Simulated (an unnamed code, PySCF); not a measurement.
# Timings for C3H8O3Si: r²SCAN, CCSD(T) and more

C3H8O3Si (SMILES O[Si](O)(O)C1CC1) has 15 atoms, and is taken here as neutral and with spin multiplicity 1. A run at the CCSD(T)/def2-SVP level (142 basis functions) took 48 s in the unnamed code, on 4 threads of an Arm Neoverse N1.

Neighbour distances include: Si–O 1.66 Å, Si–C 1.84 Å, C–C 1.49 to 1.52 Å, O–H 0.96 Å. Single points, computed with the unnamed code. Hardware for each run: 4 threads of an Arm Neoverse N1.

| Method | Basis | Energy (hartree) | Correlation energy (hartree) | Wall time | Notes |
| --- | --- | --- | --- | --- | --- |
| MP2 | def2-TZVPP (340 functions) | −633.43590 | −1.34285 | 14 s | 11 frozen orbitals |
| CCSD(T) | def2-SVP (142 functions) | −632.70286 | −1.14364 | 48 s | 11 frozen orbitals |

No cost ratio is given, since the runs differ in settings.

Another geometry was used too. Neighbour distances include: Si–O 1.63 Å, Si–C 1.89 Å, C–C 1.49 to 1.51 Å, O–H 0.95 Å. NMR calculation with field gradients, run with PySCF 2.14.0 (with in-house routines). Settings: pcSseg-1 (166 functions); density fitting; PBE0. Result: mean C shielding 186.4 ppm, mean H shielding 30.95 ppm, HOMO–LUMO gap 8.83 eV.

Another geometry was used too. Neighbour distances include: Si–O 1.63 Å, Si–C 1.89 Å, C–C 1.49 to 1.50 Å, O–H 0.95 Å. Single point, computed with the unnamed code. Settings: def2-SVP (142 functions); no search from other starts. r²SCAN-D4 took 3.6 s on 4 threads of an Arm Neoverse N1. Result: energy −633.85830 hartree.

The CCSD(T)/def2-SVP run was launched with `dft run input.yaml --threads 4 --pin off --max-ram 7830MiB --events-out events.jsonl --progress --plain --runs-dir runs`.

Times are wall-clock times, each measured once on a shared host, where other jobs can slow it. The times of the unnamed code are those of a development build of December 2026. Unless noted, its times include a search for a lower state from other starts. Results belong to these settings; their convergence is not shown here.
